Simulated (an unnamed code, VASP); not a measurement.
# The cost of calculations on MgZrN2

The system is a crystal of composition MgZrN2.

Cell: 4 atoms, space group P-6m2, edges of 3.713, 3.713 and 4.413 Å, angles of 90°, 90° and 120°, 13.17 Å³ per atom. Single points with forces and stress, run with VASP 6.6.1. Settings: no spin polarisation.

| Method | Basis | k mesh | Gap (eV) | Pressure (GPa) | Wall time | Hardware | Notes |
| --- | --- | --- | --- | --- | --- | --- | --- |
| PBE | PAW (Mg, N, Zr_sv), 600 eV | 6×6×4 | 0.48 | 2.1 | 20 s | 1 MPI rank, Intel Xeon Platinum 8488C (Sapphire Rapids) |  |
| r²SCAN | PAW (Mg, N, Zr_sv), 660 eV | 12×12×6 | 0.79 | −0.1 | 3.7 min | 1 MPI rank, Intel Xeon Platinum 8488C (Sapphire Rapids) | also fields on a grid |
| PBE0 | PAW (Mg, N, Zr_sv), 520 eV | 6×6×4 | 2.21 | −1.6 | 15 min | 4 MPI ranks, Intel Xeon Platinum 8559C (Emerald Rapids) |  |

No ratio to PBE is drawn for r²SCAN or PBE0, since the runs differ in hardware or settings. The times of r²SCAN and PBE0 include a first step with PBE, which took 61 s and 6.7 s.

The cell is the same as above. Single points, computed with the unnamed code. Settings: plane waves to 420 eV with PAW; a 6×6×4 k mesh; no spin polarisation. Each run used 2 threads of an Arm Neoverse V2.

| Method | Gap (eV) | Notes |
| --- | --- | --- |
| G₀W₀@HSE06 | 1.67 | 198 empty bands; screening to 140 eV; contour deformation |
| G₀W₀@LDA | 1.37 | 198 empty bands; screening to 140 eV; contour deformation |
| G₀W₀@PBE | 1.41 | 364 empty bands; screening to 210 eV; contour deformation |

The 1.67 eV of G₀W₀@HSE06 is a quasiparticle gap; its starting point has 1.49 eV.

The G₀W₀@PBE run was launched with `dft run input.yaml --threads 2 --pin off --max-ram 3686MiB --backend cpu --events-out ev --progress --plain --runs-dir out`.

Times are wall-clock times, each measured once on a shared host, where other jobs can slow it. Gaps are read on the k mesh, which can miss the band edges. The results hold for the settings shown, and need not be converged.
